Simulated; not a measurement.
# The cost of calculations on MgNH

MgNH has 3 atoms, and is taken here as neutral and with spin multiplicity 5, which need not be its ground state. A run at the CCSD(T)/def2-QZVPP level (150 basis functions) needed 20 s, on 4 threads of an AMD EPYC 7R43 (Zen 3). Every run below took under a minute.

Neighbour distances: Mg–N 1.88 Å, N–H 1.01 Å. Single points, computed with an electronic-structure code.

| Method | Basis | Energy (hartree) | Correlation energy (hartree) | Wall time | Hardware | Notes |
| --- | --- | --- | --- | --- | --- | --- |
| LDA | 6-31G (24 functions) | −253.72470 | – | 0.63 s | 1 thread, AMD EPYC 7B13 (Zen 3) | unrestricted |
| PBE | 6-31G (24 functions) | −254.95950 | – | 1.1 s | 1 thread, AMD EPYC 7B13 (Zen 3) | unrestricted |
| r²SCAN | 6-31G (24 functions) | −255.10256 | – | 2.6 s | 1 thread, AMD EPYC 7B13 (Zen 3) | unrestricted |
| HF | 6-31G (24 functions) | −254.45886 | – | 0.18 s | 1 thread, AMD EPYC 7B13 (Zen 3) | unrestricted |
| B3LYP | 6-31G (24 functions) | −255.17320 | – | 1.9 s | 1 thread, AMD EPYC 7B13 (Zen 3) | unrestricted |
| PBE0 | 6-31G (24 functions) | −254.99068 | – | 0.81 s | 1 thread, AMD EPYC 7B13 (Zen 3) | unrestricted |
| ωB97M-V | 6-31G (24 functions) | −255.10807 | – | 8.0 s | 1 thread, AMD EPYC 7B13 (Zen 3) | unrestricted |
| PBE-QIDH | 6-31G (24 functions) | −254.85936 | – | 0.90 s | 1 thread, AMD EPYC 7B13 (Zen 3) | 6 frozen orbitals; unrestricted |
| MP2 | 6-31G (24 functions) | −254.51497 | −0.05611 | 0.21 s | 1 thread, AMD EPYC 7B13 (Zen 3) | 6 frozen orbitals; unrestricted |
| RPA@PBE | 6-31G (24 functions) | −254.58476 | −0.13410 | 1.9 s | 1 thread, AMD EPYC 7B13 (Zen 3) | 6 frozen orbitals; unrestricted |
| FIC-NEVPT4(SD)(8,7) | STO-3G (15 functions) | −251.07136 | – | 0.93 s | 1 thread, AMD EPYC 7B13 (Zen 3) | restricted open-shell |
| CCSD(T) | 6-31G (24 functions) | −254.52935 | −0.07049 | 0.51 s | 1 thread, AMD EPYC 7B13 (Zen 3) | 6 frozen orbitals; unrestricted |
| CCSD(T) | def2-QZVPP (150 functions) | −254.69695 | −0.17575 | 20 s | 4 threads, AMD EPYC 7R43 (Zen 3) | 6 frozen orbitals; unrestricted |
| CCSDT(Q) | 6-31G (24 functions) | −254.52961 | −0.07074 | 2.1 s | 1 thread, AMD EPYC 7B13 (Zen 3) | 6 frozen orbitals; unrestricted |
| CCSDTQ | 6-31G (24 functions) | −254.52962 | −0.07075 | 17 s | 1 thread, AMD EPYC 7B13 (Zen 3) | 6 frozen orbitals; unrestricted |
| full CI | 6-31G (24 functions) | −254.52955 | – | 10 s | 1 thread, AMD EPYC 7B13 (Zen 3) | 6 frozen orbitals; restricted open-shell |

No ratio to PBE/6-31G is drawn for the higher levels, because of different hardware or settings or searches for a lower state. CCSDTQ/6-31G lies 0.27 millihartree below CCSD(T)/6-31G.

The CCSD(T)/def2-QZVPP run was launched with `dft run in.yaml --threads 4 --pin off --events-out ev --progress --plain --max-ram 9574MiB`.

Times are wall-clock times, each measured once on a host shared with other jobs, which makes it rough. The program was a development build of December 2026, and later builds may differ in speed. Unless noted, its times include a search for a lower state from other starts. Results belong to these settings; their convergence is not shown here.
